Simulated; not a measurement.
# CuAlNHS: results and run times by method

CuAlNHS (SMILES S=[N][Al+][CuH-]) has 5 atoms, and is taken here as neutral and with spin multiplicity 1. A run at the r²SCAN-D4/def2-SVP level (86 basis functions) finished in 5.1 s, on 2 threads of an Intel Xeon at 2.5 GHz (Skylake/Cascade Lake). Every run below took under a minute.

Neighbour distances: Cu–Al 2.37 Å, N–S 1.57 Å, Al–N 1.75 Å, Cu–H 1.56 Å. Single points, run with an electronic-structure code. Each one ran with 2 threads of an Intel Xeon at 2.5 GHz (Skylake/Cascade Lake).

| Method | Basis | Energy (hartree) | Wall time | Notes |
| --- | --- | --- | --- | --- |
| r²SCAN-D4 | def2-SVP (86 functions) | −2335.83488 | 5.1 s | no search from other starts |
| HF | STO-3G (42 functions) | −2306.69948 | 9.9 s |  |

No ratio is drawn from the two times, since the runs differ in settings.

The r²SCAN-D4/def2-SVP run was launched with `dft run input.yaml --threads 2 --pin off --max-ram 4350MiB --events-out events.jsonl --progress --plain --runs-dir runs`.

Each time is the wall time of a single run on a host shared with other jobs, which makes it rough. The program was a development build of December 2026, and later builds may differ in speed. Unless noted, its times include a search for a lower state from other starts. The results hold for the settings shown, and need not be converged.
